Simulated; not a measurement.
# What PBE and CCSDT(Q) cost for SiPH

SiPH has 3 atoms, and is taken here as neutral and with spin multiplicity 1. A run at the CCSDT(Q)/cc-pVTZ level (82 basis functions) needed 2.1 min, on 1 thread of an Intel Xeon at 2.5 GHz. Every run below took under five minutes.

Neighbour distances: Si–P 2.04 Å, P–H 1.49 Å. The geometry need not be a minimum. Single points, run with an electronic-structure code.

| Method | Basis | Energy (hartree) | Correlation energy (hartree) | Wall time | Hardware | Notes |
| --- | --- | --- | --- | --- | --- | --- |
| PBE | cc-pVTZ (82 functions) | −631.10931 | – | 6.0 s | 1 thread, Intel Xeon at 2.5 GHz | unrestricted |
| B97M-V | cc-pVTZ (82 functions) | −631.25641 | – | 13 s | 1 thread, Intel Xeon at 2.5 GHz | unrestricted |
| r²SCAN | cc-pVTZ (82 functions) | −631.35681 | – | 12 s | 1 thread, Intel Xeon at 2.5 GHz | unrestricted |
| HF | cc-pVTZ (82 functions) | −630.21809 | – | 21 s | 1 thread, Intel Xeon at 2.5 GHz | unrestricted |
| B3LYP | cc-pVTZ (82 functions) | −631.45091 | – | 6.0 s | 1 thread, Intel Xeon at 2.5 GHz | unrestricted |
| HSE06 | cc-pVTZ (82 functions) | −631.14721 | – | 8.1 s | 1 thread, Intel Xeon at 2.5 GHz | unrestricted |
| ωB97M-V | cc-pVTZ (82 functions) | −631.37580 | – | 14 s | 1 thread, Intel Xeon at 2.5 GHz | unrestricted |
| B2PLYP | cc-pVTZ (82 functions) | −631.17069 | – | 14 s | 1 thread, Intel Xeon at 2.5 GHz | 10 frozen orbitals; unrestricted |
| MP2 | aug-cc-pVDZ (63 functions) | −630.40640 | −0.20841 | 2.2 s | 1 thread, Intel Xeon at 2.5 GHz | 10 frozen orbitals |
| RPA@PBE | cc-pVTZ (82 functions) | −630.64231 | −0.44502 | 5.5 s | 1 thread, Intel Xeon at 2.5 GHz | 10 frozen orbitals; unrestricted |
| MRCISD+Q(2,2) | cc-pVDZ (41 functions) | −630.43140 | – | 1.2 s | 1 thread, AMD EPYC 7R13 (Zen 3) | frozen core |
| CCSD(T) | def2-TZVPP (98 functions) | −630.50010 | −0.29105 | 1.8 s | 1 thread, AMD EPYC 7R13 (Zen 3) | 10 frozen orbitals |
| CCSD(T) | def2-QZVPP (170 functions) | −630.53426 | −0.30717 | 23 s | 1 thread, Arm Neoverse N1 | 10 frozen orbitals |
| CCSDT(Q) | cc-pVTZ (82 functions) | −630.51095 | −0.29289 | 2.1 min | 1 thread, Intel Xeon at 2.5 GHz | 10 frozen orbitals |
| CCSDTQ | cc-pVDZ (41 functions) | −630.43488 | −0.24077 | 7.5 s | 1 × NVIDIA H100 + 2 threads, AMD EPYC 7R13 (Zen 3) | 10 frozen orbitals |
| full CI | 6-31G (28 functions) | −630.21564 | – | 4.9 s | 1 × NVIDIA H100 + 2 threads, AMD EPYC 7R13 (Zen 3) | 10 frozen orbitals |

No ratio to PBE/cc-pVTZ is drawn for the higher levels, because of different hardware or settings or searches for a lower state. A busy host probably lengthened several of these runs.

Neighbour distances at the start: Si–P 2.05 Å, P–H 1.49 Å. Geometry optimisations, computed with an electronic-structure code.

| Method | Basis | Energy (hartree) | Correlation energy (hartree) | Dipole (D) | Wall time | Hardware | Notes |
| --- | --- | --- | --- | --- | --- | --- | --- |
| PBE-D4 | def2-TZVPP (98 functions) | −631.10646 | – | 0.86 | 4.0 s | 2 threads, virtual AMD Turin (Zen 5) |  |
| r²SCAN-D4 | def2-TZVPP (98 functions) | −631.34959 | – | 0.84 | 8.0 s | 2 threads, virtual AMD Turin (Zen 5) |  |
| B3LYP-D4 | def2-TZVPP (98 functions) | −631.44860 | – | 1.02 | 6.3 s | 2 threads, virtual AMD Turin (Zen 5) |  |
| B2PLYP | def2-TZVPP (98 functions) | −631.16266 | – | – | 16 s | 2 threads, virtual AMD Turin (Zen 5) | 10 frozen orbitals |
| MP2 | def2-TZVPP (98 functions) | −630.45667 | −0.24819 | – | 32 s | 1 thread, Intel Xeon at 2.5 GHz (Skylake/Cascade Lake) | 10 frozen orbitals |
| CCSD(T) | cc-pV(T+d)Z | −630.51206 | −0.29161 | – | 22 s | 2 threads, virtual AMD Turin (Zen 5) | 10 frozen orbitals |

No ratio to PBE-D4/def2-TZVPP is drawn for the higher levels, because of different hardware or settings or possibly different numbers of steps.

The CCSDT(Q)/cc-pVTZ run was launched with `dft run in.yaml --threads 1 --pin off --events-out ev --progress --plain --max-ram 2393MiB`.

Times are wall-clock times, each measured once on a host shared with other jobs, which makes it rough. Other jobs may have used the GPU too. The program was a development build of December 2026, and later builds may differ in speed. Unless noted, its times include a search for a lower state from other starts. The results hold for the settings shown, and need not be converged.
